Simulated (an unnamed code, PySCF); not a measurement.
How long does CCSD(T) take for C6H4O?

C6H4O (SMILES C#Cc1ccoc1) has 11 atoms, and is taken here as neutral and with spin multiplicity 1. A run at the CCSD(T)/def2-SVP level (118 basis functions) needed 17 s in the unnamed code, on 2 threads of an Intel Xeon at 2.7 GHz.

Neighbour distances: C–O 1.35 to 1.36 Å, C–C 1.22 to 1.44 Å, C–H 1.07 to 1.09 Å. Single points, computed with the unnamed code. Each one ran with 2 threads of an Intel Xeon at 2.7 GHz.

Method   Basis                       Energy (hartree)  Correlation energy (hartree)  Wall time  Notes
MP2      def2-TZVPP (273 functions)  −305.57086        −1.15727                      10 s       7 frozen orbitals
CCSD(T)  def2-SVP (118 functions)    −305.09146        −1.02209                      17 s       7 frozen orbitals

No ratio is drawn from the two times, since the runs differ in settings.

Another geometry was used too. Neighbour distances: C–O 1.34 Å, C–C 1.20 to 1.43 Å, C–H 1.05 to 1.07 Å. NMR calculation with field gradients and fields on a grid, run with PySCF 2.14.0 (with in-house routines). Settings: pcSseg-1 (139 functions); density fitting; PBE0. Result: mean C shielding 69.1 ppm, mean H shielding 25.50 ppm, HOMO–LUMO gap 6.30 eV.

The geometry is the same as just above. Single point, run with the unnamed code. Settings: def2-SVP (118 functions); no search from other starts. r²SCAN-D4 took 1.6 s on 2 threads of an Intel Xeon at 2.7 GHz. Result: energy −305.76884 hartree.

The CCSD(T)/def2-SVP run was launched with:
    dft run input.yaml --threads 2 --pin off --max-ram 4350MiB --events-out events.jsonl --progress --plain --runs-dir runs

Each time is the wall time of a single run on a shared host, where other jobs can slow it. The times of the unnamed code are those of a development build of December 2026. Unless noted, its times include a search for a lower state from other starts. Results belong to these settings; their convergence is not shown here.
